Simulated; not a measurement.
# Li2SrGeS4 at 2 levels of theory: results, times and hardware

The system is a crystal of composition Li2SrGeS4. A run at the r²SCAN level (8 atoms, 4×4×4 k mesh) took 14 s, on 1 thread of an Arm Neoverse V2.

Cell: 8 atoms, space group I-42m, edges of 6.083 Å, angles of 114.5°, 114.5° and 99.9°, 21.22 Å³ per atom. Single point with forces and stress, computed with an electronic-structure code. Settings: plane waves to 500 eV with PAW; a 4×4×4 k mesh; no spin polarisation. r²SCAN took 14 s on 1 thread of an Arm Neoverse V2. Result: gap 1.79 eV, pressure −2.9 GPa, largest force 1.505 eV/Å.

The forces show that the atoms are well away from equilibrium.

Another cell: 8 atoms, space group I-42m, edges of 6.005 Å, angles of 114.4°, 114.4° and 100.1°, 20.43 Å³ per atom. Single point with forces, stress and fields on a grid, run with an electronic-structure code. Settings: plane waves to 420 eV with PAW; a 4×4×4 k mesh; no spin polarisation. PBE took 12 s on 1 thread of an Intel Xeon Platinum 8488C (Sapphire Rapids). Result: gap 2.23 eV, pressure 3.0 GPa, largest force 0.543 eV/Å.

The forces show that the atoms are well away from equilibrium.

The r²SCAN run was launched with `dft run input.yaml --threads 1 --pin off --max-ram 2560MiB --backend cpu --events-out ev --progress --plain --runs-dir out`.

Each time is the wall time of a single run on a shared host, where other jobs can slow it. The program was a development build of December 2026, and later builds may differ in speed. Gaps are read on the k mesh, which can miss the band edges. Results belong to these settings; their convergence is not shown here.
